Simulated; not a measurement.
What PBE and r²SCAN cost for GaSn3NTe3

The system is a crystal of composition GaSn3NTe3. A run at the r²SCAN level (8 atoms, 8×8×4 k mesh) finished in 81 s, on 1 thread of an Intel Xeon Platinum 8175M (Skylake).

Cell: 8 atoms, space group P4/mmm, edges of 4.309, 4.309 and 12.292 Å, angles of 90°, 28.54 Å³ per atom. Single points with forces and stress, computed with an electronic-structure code. Settings: no spin polarisation. Hardware for each run: 1 thread of an Intel Xeon Platinum 8175M (Skylake).

Method  Basis        k mesh  Gap (eV)  Pressure (GPa)  Largest force (eV/Å)  Wall time
PBE     PAW, 420 eV  6×6×2   none      0.0             0.059                 19 s
r²SCAN  PAW, 500 eV  8×8×4   none      −1.2            0.253                 81 s

No ratio is drawn from the two times, since the runs differ in settings.

The r²SCAN run was launched with:
    dft run input.yaml --threads 1 --pin off --max-ram 2560MiB --backend cpu --events-out ev --progress --plain --runs-dir out

Times are wall-clock times, each measured once on a shared host, where other jobs can slow it. The times of the program are those of a development build of December 2026. The results hold for the settings shown, and need not be converged.
